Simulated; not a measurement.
# What HF and r²SCAN cost for CH3CaGa

CH3CaGa has 6 atoms, and is taken here as neutral and with spin multiplicity 1. A run at the r²SCAN-D4/def2-SVP level (85 basis functions) took 1.6 s, on 2 threads of an Arm Neoverse V1. Every run below took under ten seconds.

Neighbour distances include: Ca–Ga 3.13 Å, Ga–C 2.00 Å, Ca–C 2.35 Å, Ca–H 1.88 Å. Single points, computed with an electronic-structure code. Each run used 2 threads of an Arm Neoverse V1.
- r²SCAN-D4 (def2-SVP, 85 functions; no search from other starts): 1.6 s; energy −2641.84807 hartree
- HF (STO-3G, 39 functions): 0.80 s; energy −2609.82852 hartree

No cost ratio is given, since the runs differ in settings.

The r²SCAN-D4/def2-SVP run was launched with `dft run input.yaml --threads 2 --pin off --max-ram 4350MiB --events-out events.jsonl --progress --plain --runs-dir runs`.

Times are wall-clock times, each measured once on a host shared with other jobs, which makes it rough. The program was a development build of December 2026, and later builds may differ in speed. Unless noted, its times include a search for a lower state from other starts. The results hold for the settings shown, and need not be converged.
